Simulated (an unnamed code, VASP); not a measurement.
# What PBE and r²SCAN cost for GaN

The system is a crystal of composition GaN. A relaxation of cell and atoms at the r²SCAN level (2 atoms, 10×10×10 k mesh) needed 37 min in VASP, with 1 MPI rank on an AMD EPYC 7R43 (Zen 3).

Starting cell: 2 atoms, space group Fmm2, edges of 4.186, 3.170 and 3.565 Å, angles of 76.6°, 47.5° and 55.9°, 14.01 Å³ per atom. Relaxation of cell and atoms, computed with VASP 6.6.1. Settings: plane waves to 600 eV with PAW (Ga_d, N); a 10×10×10 k mesh; no spin polarisation. r²SCAN took 37 min with 1 MPI rank on an AMD EPYC 7R43 (Zen 3). Result: relaxed volume 13.91 Å³/atom, gap 1.32 eV.

The time of r²SCAN includes a first step with PBE, which took 74 s.

Starting cell: 2 atoms, space group Fmm2, edges of 4.576, 3.209 and 3.983 Å, angles of 78.2°, 43.4° and 58.4°, 16.31 Å³ per atom. Relaxation of cell and atoms, run with the unnamed code. Further output: fields on a grid. Settings: plane waves to 420 eV with PAW; a 10×10×10 k mesh; no spin polarisation; PBE. Result: relaxed volume 16.01 Å³/atom, gap 1.14 eV.

Each step of the r²SCAN run was launched with `mpirun -np 1 vasp_std > vasp.out`.

Each time is the wall time of a single run on a shared host, where other jobs can slow it. Gaps are read on the k mesh, which can miss the band edges. The results hold for the settings shown, and need not be converged.
